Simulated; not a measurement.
# What PBE and CCSD(T) cost for Al2H2O2

Al2H2O2 has 6 atoms, and is taken here as neutral and with spin multiplicity 1. A run at the CCSD(T)/def2-TZVPP level (174 basis functions) took 13 s, on 2 threads of an Arm Neoverse V1. Every run below took under a minute.

Neighbour distances: Al–Al 2.38 Å, Al–O 1.74 Å, Al–H 1.57 Å. Single points, computed with an electronic-structure code. Settings: def2-TZVPP (174 functions). Hardware for each run: 2 threads of an Arm Neoverse V1.

| Method | Energy (hartree) | Correlation energy (hartree) | HOMO–LUMO gap (eV) | Wall time | Notes |
| --- | --- | --- | --- | --- | --- |
| PBE-D4 | −636.32891 | – | – | 2.0 s |  |
| r²SCAN-D4 | −636.63876 | – | – | 4.4 s |  |
| B3LYP-D4 | −636.81412 | – | – | 3.3 s |  |
| PBE0-D4 | −636.36944 | – | 7.49 | 2.9 s |  |
| ωB97M-V | −636.69331 | – | – | 9.5 s |  |
| CCSD(T) | −635.63668 | −0.65522 | – | 13 s | 12 frozen orbitals |

At the same numerical settings on the same kind of machine, r²SCAN-D4 took about 2.2 times as long as PBE-D4, ωB97M-V about 4.7 times and CCSD(T) about 6.2 times.

The CCSD(T) run was launched with `dft run in.yaml --threads 2 --pin off --events-out ev --progress --plain --max-ram 4352MiB`.

Each time is the wall time of a single run on a host shared with other jobs, which makes it rough. The times of the program are those of a development build of December 2026. Unless noted, its times include a search for a lower state from other starts. The results hold for the settings shown, and need not be converged.
